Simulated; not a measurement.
# How long does MP2 take for Si2NH6F?

Si2NH6F has 10 atoms, and is taken here with a charge of −1 and with spin multiplicity 2. A run at the MP2/def2-SVP level (94 basis functions) needed 1.6 s, on 1 thread of an Intel Xeon Platinum 8375C (Ice Lake). Every run below took under ten seconds.

Neighbour distances: Si–F 1.65 Å, Si–N 1.69 to 1.83 Å, Si–H 1.49 to 1.61 Å, N–H 1.02 Å. Single points, computed with an electronic-structure code. Settings: def2-SVP (94 functions); unrestricted. Hardware for each run: 1 thread of an Intel Xeon Platinum 8375C (Ice Lake).
- PBE: 2.7 s; energy −736.46024 hartree
- HF: 1.7 s; energy −734.97500 hartree
- B3LYP: 4.5 s; energy −736.97836 hartree
- MP2 (12 frozen orbitals): 1.6 s; energy −735.54207 hartree, correlation energy −0.56707 hartree

No ratio to PBE is drawn for B3LYP or MP2, because of searches for a lower state.

The MP2 run was launched with `dft run run.yaml --threads 1 --pin off --max-ram 3480MiB --events-out events.jsonl --progress --plain --runs-dir runs`.

Each time is the wall time of a single run on a shared host, where other jobs can slow it. The times of the program are those of a development build of December 2026. Unless noted, its times include a search for a lower state from other starts. The results hold for the settings shown, and need not be converged.
